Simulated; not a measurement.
Si2Te3: results and run times by method

Si2Te3 has 5 atoms, and is taken here as neutral and with spin multiplicity 5, which need not be its ground state. A run at the CCSD(T)/def2-SVP level (114 basis functions) needed 71 s, on 4 threads of an Arm Neoverse V2, building on an earlier run. Every run below took under five minutes.

Neighbour distances: Si–Te 2.60 to 2.67 Å, Si–Si 2.59 Å. Single points, run with an electronic-structure code. Settings: unrestricted; no search from other starts; core potential; started from an earlier run. Each run used 4 threads of an Arm Neoverse V2.

Method     Basis                      Energy (hartree)  Correlation energy (hartree)  Wall time  Notes
PBE-D4     def2-TZVP (224 functions)  −1382.81444       –                             6.0 s
revPBE-D4  def2-TZVP (224 functions)  −1383.15036       –                             6.0 s
r²SCAN-D4  def2-TZVP (224 functions)  −1383.36506       –                             17 s
PBE0-D4    def2-TZVP (224 functions)  −1382.89902       –                             15 s
MP2        def2-TZVP (224 functions)  −1380.44102       −1.56171                      19 s       22 frozen orbitals
CCSD(T)    def2-SVP (114 functions)   −1379.20851       −0.56518                      71 s       22 frozen orbitals

No ratio to PBE-D4/def2-TZVP is drawn for the higher levels, because of different settings or a start from an earlier run.

The CCSD(T)/def2-SVP run was launched with:
    dft run in.yaml --threads 4 --pin off --events-out ev --progress --plain --max-ram 4787MiB

Times are wall-clock times, each measured once on a host shared with other jobs, which makes it rough. The times of the program are those of a development build of December 2026. Results belong to these settings; their convergence is not shown here.
